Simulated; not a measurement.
# C4H4N: results and run times by method

C4H4N (SMILES [c]1ccc[nH]1) has 9 atoms, and is taken here as neutral and with spin multiplicity 2. A run at the CCSD(T)/def2-TZVPP level (211 basis functions) finished in 3.1 min, on 4 threads of an AMD EPYC 7B13 (Zen 3).

Neighbour distances: C–N 1.35 to 1.38 Å, C–C 1.36 to 1.43 Å, N–H 1.00 Å, C–H 1.08 Å. Single points, computed with an electronic-structure code. Settings: unrestricted. Each run used 4 threads of an AMD EPYC 7B13 (Zen 3).

| Method | Basis | Energy (hartree) | Correlation energy (hartree) | Dipole (D) | Wall time | Notes |
| --- | --- | --- | --- | --- | --- | --- |
| LDA | def2-TZVPP (211 functions) | −207.68367 | – | – | 2.6 s |  |
| BLYP-D4 | def2-TZVPP (211 functions) | −209.48835 | – | – | 4.3 s |  |
| B97M-V | def2-TZVPP (211 functions) | −209.54817 | – | – | 11 s |  |
| r²SCAN-D4 | def2-TZVPP (211 functions) | −209.43699 | – | 1.78 | 5.5 s | also forces |
| HF | def2-TZVPP (211 functions) | −208.23382 | – | – | 18 s |  |
| HSE06-D4 | def2-TZVPP (211 functions) | −209.29889 | – | – | 4.5 s |  |
| PBE0-D4 | def2-TZVPP (211 functions) | −209.31085 | – | – | 4.5 s |  |
| r²SCAN0-D4 | def2-TZVPP (211 functions) | −209.41206 | – | – | 5.5 s |  |
| PBE-QIDH | def2-TZVPP (211 functions) | −209.26528 | – | – | 7.0 s | 5 frozen orbitals |
| MP2 | def2-QZVPP (405 functions) | −209.08742 | −0.84445 | – | 36 s | 5 frozen orbitals |
| RPA@PBE | def2-TZVPP (211 functions) | −209.46482 | −1.27868 | – | 9.0 s | 5 frozen orbitals |
| CCSD(T) | def2-TZVPP (211 functions) | −209.09742 | −0.86360 | – | 3.1 min | 5 frozen orbitals |

No ratio to LDA/def2-TZVPP is drawn for the higher levels, because of different settings or searches for a lower state. ⟨S²⟩ of the unrestricted determinant reaches 0.95, against 0.75 for a pure spin state.

The CCSD(T)/def2-TZVPP run was launched with `dft run in.yaml --threads 4 --pin off --events-out ev --progress --plain --max-ram 10444MiB`.

Times are wall-clock times, each measured once on a host shared with other jobs, which makes it rough. The times of the program are those of a development build of December 2026. Unless noted, its times include a search for a lower state from other starts. Results belong to these settings; their convergence is not shown here.
